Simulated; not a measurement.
# Timings for CH5FGeO2: BLYP and PBE0

CH5FGeO2 has 10 atoms, and is taken here with a charge of −1 and with spin multiplicity 2. A run at the PBE0/def2-TZVPD level (256 basis functions) finished in 23 s, on 2 threads of an Intel Xeon at 2.5 GHz (Skylake/Cascade Lake). Every run below took under a minute.

Neighbour distances include: Ge–F 1.74 Å, Ge–O 1.76 Å, Ge–C 1.91 Å, O–H 0.96 Å. Single point, computed with an electronic-structure code. Settings: def2-TZVPD (256 functions); unrestricted; no search from other starts. PBE0 took 23 s on 2 threads of an Intel Xeon at 2.5 GHz (Skylake/Cascade Lake). Result: energy −2368.06703 hartree.

Another geometry was used too. Neighbour distances include: Ge–F 1.95 Å, Ge–O 1.97 to 1.98 Å, Ge–C 2.15 Å, O–H 1.08 Å. The geometry need not be a minimum. Single point, run with an electronic-structure code. Settings: STO-3G (43 functions); unrestricted. BLYP-D3(BJ) took 1.2 s on 4 threads of an Intel Xeon 6975P-C (Granite Rapids). Result: energy −2339.97355 hartree.

The PBE0/def2-TZVPD run was launched with `dft run input.yaml --threads 2 --pin off --max-ram 4350MiB --events-out events.jsonl --progress --plain --runs-dir runs`.

Times are wall-clock times, each measured once on a host shared with other jobs, which makes it rough. The program was a development build of December 2026, and later builds may differ in speed. Unless noted, its times include a search for a lower state from other starts. The results hold for the settings shown, and need not be converged.
